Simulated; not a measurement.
# C3H11BO at 3 levels of theory: results, times and hardware

C3H11BO (SMILES CC(C)[BH2-][OH2+]) has 16 atoms, and is taken here as neutral and with spin multiplicity 1. A run at the CCSD(T)/def2-SVP level (125 basis functions) needed 24 s, on 2 threads of an Arm Neoverse V2. Every run below took under a minute.

Neighbour distances include: B–O 1.69 Å, C–C 1.53 Å, B–C 1.61 Å, O–H 0.97 Å. Single points, computed with an electronic-structure code. Each run used 2 threads of an Arm Neoverse V2.

| Method | Basis | Energy (hartree) | Correlation energy (hartree) | Wall time | Notes |
| --- | --- | --- | --- | --- | --- |
| MP2 | def2-TZVPP (309 functions) | −220.53988 | −0.91768 | 11 s | 5 frozen orbitals |
| CCSD(T) | def2-SVP (125 functions) | −220.20578 | −0.83188 | 24 s | 5 frozen orbitals |

No ratio is drawn from the two times, since the runs differ in settings.

Another geometry was used too. Neighbour distances include: B–O 1.69 Å, C–C 1.53 to 1.54 Å, B–C 1.63 Å, O–H 0.96 to 0.97 Å. Single point, run with an electronic-structure code. Settings: def2-SVP (125 functions); no search from other starts. r²SCAN-D4 took 2.7 s on 2 threads of an Arm Neoverse V2. Result: energy −220.69790 hartree, HOMO–LUMO gap 6.35 eV.

The CCSD(T)/def2-SVP run was launched with `dft run input.yaml --threads 2 --pin off --max-ram 5220MiB --events-out events.jsonl --progress --plain --runs-dir runs`.

Times are wall-clock times, each measured once on a shared host, where other jobs can slow it. The program was a development build of December 2026, and later builds may differ in speed. Unless noted, its times include a search for a lower state from other starts. The results hold for the settings shown, and need not be converged.
